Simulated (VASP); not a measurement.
PaFe at 2 levels of theory: results, times and hardware

The system is a crystal of composition PaFe. A run at the r²SCAN level (2 atoms, 10×10×10 k mesh) finished in 29 min in VASP, with 1 MPI rank on an AMD EPYC (Zen 3).

Cell: 2 atoms, space group Pm-3m, edges of 3.318, 3.318 and 3.315 Å, angles of 90°, 18.25 Å³ per atom. Single points with forces, stress and populations, run with VASP 6.6.1. Settings: a 10×10×10 k mesh; spin-polarised.

Method  Basis                 Gap (eV)  Pressure (GPa)  Net moment (μB)  Wall time  Hardware
PBE     PAW (Fe, Pa), 600 eV  none      0.1             0.22             4.4 min    1 MPI rank, AMD EPYC (Zen 5)
r²SCAN  PAW (Fe, Pa), 800 eV  none      2.6             0.38             29 min     1 MPI rank, AMD EPYC (Zen 3)

No ratio is drawn from the two times, since the runs differ in hardware and settings. The time of r²SCAN includes a first step with PBE, which took 8.0 min.

Each step of the r²SCAN run was launched with:
    mpirun -np 1 vasp_std > vasp.out

Each time is the wall time of a single run on a shared host, where other jobs can slow it. The results hold for the settings shown, and need not be converged.
